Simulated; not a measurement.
# Timings for InTe3: PBE, CCSD(T) and more

InTe3 has 4 atoms, and is taken here as neutral and with spin multiplicity 4, which need not be its ground state. A run at the CCSD(T)/def2-SVP level (104 basis functions) finished in 62 s, on 4 threads of an Arm Neoverse V1, building on an earlier run. Every run below took under five minutes.

Neighbour distances: Te–Te 2.70 to 3.36 Å, In–Te 2.80 to 2.99 Å. Single points, run with an electronic-structure code. Settings: unrestricted; no search from other starts. Hardware for each run: 4 threads of an Arm Neoverse V1.

| Method | Basis | Energy (hartree) | Correlation energy (hartree) | Wall time | Notes |
| --- | --- | --- | --- | --- | --- |
| PBE-D4 | def2-TZVP (200 functions) | −994.30644 | – | 5.5 s | core potential; started from an earlier run |
| B97M-V | def2-TZVP (200 functions) | −994.26355 | – | 23 s | core potential; started from an earlier run |
| r²SCAN-D4 | def2-TZVP (200 functions) | −994.69470 | – | 14 s | core potential; started from an earlier run |
| HF | STO-3G (108 functions) | −25324.38968 | – | 4.8 s |  |
| B3LYP-D4 | def2-TZVP (200 functions) | −994.64936 | – | 13 s | core potential; started from an earlier run |
| PBE0-D4 | def2-TZVP (200 functions) | −994.34468 | – | 13 s | core potential; started from an earlier run |
| MP2 | def2-TZVP (200 functions) | −991.92826 | −1.60704 | 12 s | 16 frozen orbitals; core potential; started from an earlier run |
| CCSD(T) | def2-SVP (104 functions) | −990.72735 | −0.44080 | 62 s | 16 frozen orbitals; core potential; started from an earlier run |

No ratio to PBE-D4/def2-TZVP is drawn for the higher levels, because of different settings or a start from an earlier run.

The CCSD(T)/def2-SVP run was launched with `dft run in.yaml --threads 4 --pin off --events-out ev --progress --plain --max-ram 4787MiB`.

Each time is the wall time of a single run on a shared host, where other jobs can slow it. The program was a development build of December 2026, and later builds may differ in speed. Results belong to these settings; their convergence is not shown here.
